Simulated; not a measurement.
# C6H3FZr at 2 levels of theory: results, times and hardware

C6H3FZr has 11 atoms, and is taken here with a charge of +1 and with spin multiplicity 2. A run at the PBE0/def2-SVPD level (201 basis functions) needed 89 s, on 2 threads of an Arm Neoverse V2. Every run below took under five minutes.

Neighbour distances: Zr–F 1.89 Å, Zr–C 2.17 Å, C–C 1.23 Å, C–H 1.08 Å. Single point, run with an electronic-structure code. Settings: def2-SVPD (201 functions); unrestricted; core potential. PBE0 took 89 s on 2 threads of an Arm Neoverse V2. Result: energy −376.23769 hartree.

Another geometry was used too. Neighbour distances: Zr–F 1.88 Å, Zr–C 2.17 Å, C–C 1.22 Å, C–H 1.07 Å. Single point with forces, computed with an electronic-structure code. Settings: def2-mTZVPP (186 functions); restricted open-shell; no search from other starts; core potential. wPBEh took 8.5 s on 4 threads of an Arm Neoverse V2. Result: energy −376.62686 hartree.

The PBE0/def2-SVPD run was launched with `dft run input.yaml --threads 2 --pin off --max-ram 6090MiB --events-out events.jsonl --progress --plain --runs-dir runs`.

Times are wall-clock times, each measured once on a host shared with other jobs, which makes it rough. The times of the program are those of a development build of December 2026. Unless noted, its times include a search for a lower state from other starts. The results hold for the settings shown, and need not be converged.
